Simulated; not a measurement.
# C3H8GeS2 at 3 levels of theory: results, times and hardware

C3H8GeS2 (SMILES [CH3][GeH]1[S]CC[S]1) has 14 atoms, and is taken here as neutral and with spin multiplicity 1. A run at the CCSD(T)/def2-SVP level (150 basis functions) needed 52 s, on 2 threads of an Intel Xeon at 2.7 GHz.

Neighbour distances include: Ge–S 2.23 Å, Ge–C 1.94 Å, C–S 1.83 Å, C–C 1.51 Å. Single points, run with an electronic-structure code. Each run used 2 threads of an Intel Xeon at 2.7 GHz.

| Method | Basis | Energy (hartree) | Correlation energy (hartree) | Wall time | Notes |
| --- | --- | --- | --- | --- | --- |
| MP2 | def2-TZVPP (337 functions) | −2989.94140 | −1.12387 | 21 s | 22 frozen orbitals |
| CCSD(T) | def2-SVP (150 functions) | −2989.14865 | −1.00486 | 52 s | 22 frozen orbitals |

No cost ratio is given, since the runs differ in settings.

Another geometry was used too. Neighbour distances include: Ge–S 2.24 Å, Ge–C 1.99 Å, C–S 1.83 Å, C–C 1.51 Å. Single point, run with an electronic-structure code. Settings: def2-SVP (150 functions); no search from other starts. r²SCAN-D4 took 4.2 s on 2 threads of an Intel Xeon at 2.7 GHz. Result: energy −2991.85577 hartree, HOMO–LUMO gap 5.20 eV.

The CCSD(T)/def2-SVP run was launched with `dft run input.yaml --threads 2 --pin off --max-ram 5220MiB --events-out events.jsonl --progress --plain --runs-dir runs`.

Times are wall-clock times, each measured once on a host shared with other jobs, which makes it rough. The times of the program are those of a development build of December 2026. Unless noted, its times include a search for a lower state from other starts. Results belong to these settings; their convergence is not shown here.
